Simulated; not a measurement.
The cost of calculations on C3H6O2

C3H6O2 has 11 atoms, and is taken here with a charge of +1 and with spin multiplicity 2. A run at the ωB97X/def2-mTZVPP level (135 basis functions) took 2.4 s, on 4 threads of an Arm Neoverse V1.

Neighbour distances: C–O 1.34 to 1.36 Å, C–C 1.33 to 1.49 Å, O–H 0.96 Å, C–H 1.08 to 1.10 Å. Single point with forces, computed with an electronic-structure code. Settings: ANO-RCC-VTZP (234 functions); unrestricted. B97M-V took 22 s on 4 threads of an Arm Neoverse V1. Result: energy −268.29100 hartree.

Another geometry was used too. Neighbour distances: C–O 1.68 to 1.69 Å, C–C 1.66 to 1.86 Å, O–H 1.20 Å. No bond of normal length joins its 5 pieces, which come within 1.35 Å. The geometry need not be a minimum. Single point, run with an electronic-structure code. Settings: def2-mTZVPP (135 functions); unrestricted. ωB97X took 2.4 s on 4 threads of an Arm Neoverse V1. Result: energy −267.65995 hartree.

The ωB97X/def2-mTZVPP run was launched with:
    dft run in.yaml --threads 4 --pin off --events-out ev --progress --plain --max-ram 10444MiB

Each time is the wall time of a single run on a shared host, where other jobs can slow it. The program was a development build of December 2026, and later builds may differ in speed. Unless noted, its times include a search for a lower state from other starts. The results hold for the settings shown, and need not be converged.
